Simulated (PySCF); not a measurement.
# C4H9Si at 5 levels of theory: results, times and hardware

C4H9Si (SMILES C=CC(C)[SiH2-]) has 14 atoms, and is taken here with a charge of −1 and with spin multiplicity 1. A run at the MP2/def2-SVPD level (176 basis functions) finished in 3.8 min in PySCF, on 1 thread of an Intel Xeon at 2.7 GHz.

Neighbour distances: Si–C 1.94 Å, C–C 1.34 to 1.52 Å, Si–H 1.48 Å, C–H 1.08 to 1.10 Å. Single points, run with PySCF 2.14.0. Each one ran with 1 thread of an Intel Xeon at 2.7 GHz.
- HF (def2-SVP, 119 functions; also forces): 34 s; energy −445.36494 hartree, HOMO–LUMO gap 9.67 eV
- B3LYP (def2-SVP, 119 functions; also forces): 1.8 min; energy −447.10652 hartree, HOMO–LUMO gap 3.91 eV
- PBE0 (def2-SVP, 119 functions; also forces): 1.9 min; energy −446.76470 hartree, HOMO–LUMO gap 4.28 eV
- B2PLYP (3-21G, 67 functions; 9 frozen orbitals): 31 s; energy −444.48369 hartree
- MP2 (def2-SVPD, 176 functions; 9 frozen orbitals; also forces): 3.8 min; energy −446.08583 hartree, correlation energy −0.70754 hartree

No ratio to HF/def2-SVP is drawn for the higher levels, because of different settings or possibly different loads on the hosts. The highest filled level lies above zero in at least one run, where the extra charge is then held only by the finite basis.

The MP2/def2-SVPD run was launched with `OMP_NUM_THREADS=1 python input.py`.

Times are wall-clock times, each measured once on a shared host, where other jobs can slow it. The results hold for the settings shown, and need not be converged.
